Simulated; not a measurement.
# Timings for GeH3S3F: HF and r²SCAN

GeH3S3F (SMILES [F][GeH2][S]SS) has 8 atoms, and is taken here as neutral and with spin multiplicity 1. A run at the r²SCAN-D4/def2-SVP level (115 basis functions) needed 2.0 s, on 2 threads of an Intel Xeon Platinum 8375C (Ice Lake). Every run below took under ten seconds.

Neighbour distances include: Ge–S 2.23 Å, Ge–F 1.74 Å, S–S 2.04 to 2.08 Å, Ge–H 1.51 to 1.52 Å. Single points, computed with an electronic-structure code. Each run used 2 threads of an Intel Xeon Platinum 8375C (Ice Lake).
- r²SCAN-D4 (def2-SVP, 115 functions; no search from other starts): 2.0 s; energy −3372.43892 hartree, HOMO–LUMO gap 4.21 eV
- HF (STO-3G, 53 functions): 0.65 s; energy −3331.10083 hartree

No cost ratio is given, since the runs differ in settings.

The r²SCAN-D4/def2-SVP run was launched with `dft run input.yaml --threads 2 --pin off --max-ram 5220MiB --events-out events.jsonl --progress --plain --runs-dir runs`.

Each time is the wall time of a single run on a shared host, where other jobs can slow it. The program was a development build of December 2026, and later builds may differ in speed. Unless noted, its times include a search for a lower state from other starts. The results hold for the settings shown, and need not be converged.
